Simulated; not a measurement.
# How long does r²SCAN take for AlBSiNH6?

AlBSiNH6 has 10 atoms, and is taken here with a charge of +1 and with spin multiplicity 1. A run at the r²SCAN-D4/def2-SVP level (94 basis functions) took 0.78 s, on 2 threads of an Intel Xeon 6975P-C (Granite Rapids). Every run below took under ten seconds.

Neighbour distances include: Si–N 1.70 Å, Al–N 1.88 Å, B–Si 1.95 Å, Si–H 1.46 Å. Single points, computed with an electronic-structure code. Hardware for each run: 2 threads of an Intel Xeon 6975P-C (Granite Rapids).
- r²SCAN-D4 (def2-SVP, 94 functions; no search from other starts): 0.78 s; energy −614.50065 hartree, HOMO–LUMO gap 2.76 eV
- HF (STO-3G, 34 functions): 0.10 s; energy −606.08022 hartree

No ratio is drawn from the two times, since the runs differ in settings.

The r²SCAN-D4/def2-SVP run was launched with `dft run input.yaml --threads 2 --pin off --max-ram 4350MiB --events-out events.jsonl --progress --plain --runs-dir runs`.

Each time is the wall time of a single run on a host shared with other jobs, which makes it rough. The times of the program are those of a development build of December 2026. Unless noted, its times include a search for a lower state from other starts. The results hold for the settings shown, and need not be converged.
